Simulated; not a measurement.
CH4BrFOSi: results and run times by method

CH4BrFOSi (SMILES FCO[SiH2]Br) has 9 atoms, and is taken here as neutral and with spin multiplicity 1. A run at the CCSD(T)/def2-TZVPP level (239 basis functions) needed 54 s, on 4 threads of an Intel Xeon 6975P-C (Granite Rapids). Every run below took under a minute.

Neighbour distances include: Si–Br 2.22 Å, Si–O 1.64 Å, C–F 1.37 Å, C–O 1.38 Å. Single points, computed with an electronic-structure code. Hardware for each run: 4 threads of an Intel Xeon 6975P-C (Granite Rapids).

Method     Basis                       Energy (hartree)  Correlation energy (hartree)  HOMO–LUMO gap (eV)  Dipole (D)  Wall time  Notes
PBE-D4     def2-TZVPP (239 functions)  −3078.65324       –                             6.47                0.99        1.3 s      also forces
r²SCAN-D4  def2-TZVPP (239 functions)  −3079.27384       –                             7.22                1.04        2.1 s      also forces
PBE0-D4    def2-TZVPP (239 functions)  −3078.77662       –                             8.66                –           1.9 s
ωB97M-V    def2-TZVPP (239 functions)  −3079.18435       –                             12.68               1.05        6.0 s      also forces
ωB97X-V    def2-TZVPP (239 functions)  −3079.06439       –                             13.12               –           3.9 s
B2PLYP     def2-TZVPP (239 functions)  −3078.77473       –                             –                   –           2.9 s      17 frozen orbitals
MP2        def2-QZVPP (450 functions)  −3077.54141       −1.42782                      –                   –           14 s       17 frozen orbitals
CCSD(T)    def2-TZVPP (239 functions)  −3077.15627       −1.11119                      –                   –           54 s       17 frozen orbitals

On like hardware and at like settings, r²SCAN-D4/def2-TZVPP took about 1.6 times as long as PBE-D4/def2-TZVPP, and ωB97M-V/def2-TZVPP about 4.6 times. No ratio to PBE-D4/def2-TZVPP is drawn for the other higher levels, since the runs differ in settings.

The CCSD(T)/def2-TZVPP run was launched with:
    dft run in.yaml --threads 4 --pin off --events-out ev --progress --plain --max-ram 10444MiB

Times are wall-clock times, each measured once on a shared host, where other jobs can slow it. The times of the program are those of a development build of December 2026. Unless noted, its times include a search for a lower state from other starts. The results hold for the settings shown, and need not be converged.
